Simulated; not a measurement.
# Timings for GeSi2NH: HF and r²SCAN

GeSi2NH (SMILES [Si]=[N][Ge]#[SiH]) has 5 atoms, and is taken here as neutral and with spin multiplicity 1. A run at the r²SCAN-D4/def2-SVP level (87 basis functions) took 1.1 s, on 2 threads of an Intel Xeon Platinum 8375C (Ice Lake).

Neighbour distances: Ge–Si 2.43 Å, Ge–N 1.80 Å, Si–N 1.61 Å, Si–H 1.53 Å. Single points, computed with an electronic-structure code. Each one ran with 2 threads of an Intel Xeon Platinum 8375C (Ice Lake).
- r²SCAN-D4 (def2-SVP, 87 functions; no search from other starts): 1.1 s; energy −2710.68425 hartree, HOMO–LUMO gap 1.25 eV
- HF (STO-3G, 42 functions): 0.28 s; energy −2677.14966 hartree

No ratio is drawn from the two times, since the runs differ in settings.

The r²SCAN-D4/def2-SVP run was launched with `dft run input.yaml --threads 2 --pin off --max-ram 4350MiB --events-out events.jsonl --progress --plain --runs-dir runs`.

Each time is the wall time of a single run on a host shared with other jobs, which makes it rough. The program was a development build of December 2026, and later builds may differ in speed. Unless noted, its times include a search for a lower state from other starts. Results belong to these settings; their convergence is not shown here.
